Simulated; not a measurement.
# B2HOCl at 6 levels of theory: results, times and hardware

B2HOCl has 5 atoms, and is taken here as neutral and with spin multiplicity 1. A run at the CCSD(T)/def2-TZVPP level (149 basis functions) finished in 42 s, on 2 threads of an AMD EPYC.

Neighbour distances: B–Cl 1.73 Å, B–O 1.29 to 1.37 Å, B–H 1.19 Å. Single points, run with an electronic-structure code. Settings: def2-TZVPP (149 functions). Each run used 2 threads of an AMD EPYC.
- PBE-D4: 4.4 s; energy −585.47440 hartree
- r²SCAN-D4: 7.0 s; energy −585.72145 hartree
- B3LYP-D4: 6.0 s; energy −585.85689 hartree
- PBE0-D4: 4.9 s; energy −585.52150 hartree, HOMO–LUMO gap 5.10 eV
- ωB97M-V: 13 s; energy −585.77010 hartree
- CCSD(T) (8 frozen orbitals): 42 s; energy −585.07766 hartree, correlation energy −0.63905 hartree

With matching settings and hardware, r²SCAN-D4 took about 1.6 times as long as PBE-D4, ωB97M-V about 3.0 times and CCSD(T) about 9.5 times.

The CCSD(T) run was launched with `dft run in.yaml --threads 2 --pin off --events-out ev --progress --plain --max-ram 4352MiB`.

Times are wall-clock times, each measured once on a shared host, where other jobs can slow it. The times of the program are those of a development build of December 2026. Unless noted, its times include a search for a lower state from other starts. Results belong to these settings; their convergence is not shown here.
